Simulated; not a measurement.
# The cost of calculations on CH8BSSi

CH8BSSi (SMILES C[SH+][BH2-][SiH2+]) has 12 atoms, and is taken here with a charge of +1 and with spin multiplicity 1. A run at the r²SCAN-D4/def2-SVP level (104 basis functions) needed 2.5 s, on 2 threads of an Intel Xeon Platinum 8175M (Skylake). Every run below took under ten seconds.

Neighbour distances include: C–S 1.83 Å, B–S 2.00 Å, B–Si 1.96 Å, S–H 1.34 Å. Single points, computed with an electronic-structure code. Each one ran with 2 threads of an Intel Xeon Platinum 8175M (Skylake).
- r²SCAN-D4 (def2-SVP, 104 functions; no search from other starts): 2.5 s; energy −754.77394 hartree
- HF (STO-3G, 36 functions): 0.22 s; energy −745.03819 hartree

No ratio is drawn from the two times, since the runs differ in settings.

The r²SCAN-D4/def2-SVP run was launched with `dft run input.yaml --threads 2 --pin off --max-ram 4350MiB --events-out events.jsonl --progress --plain --runs-dir runs`.

Times are wall-clock times, each measured once on a shared host, where other jobs can slow it. The times of the program are those of a development build of December 2026. Unless noted, its times include a search for a lower state from other starts. The results hold for the settings shown, and need not be converged.
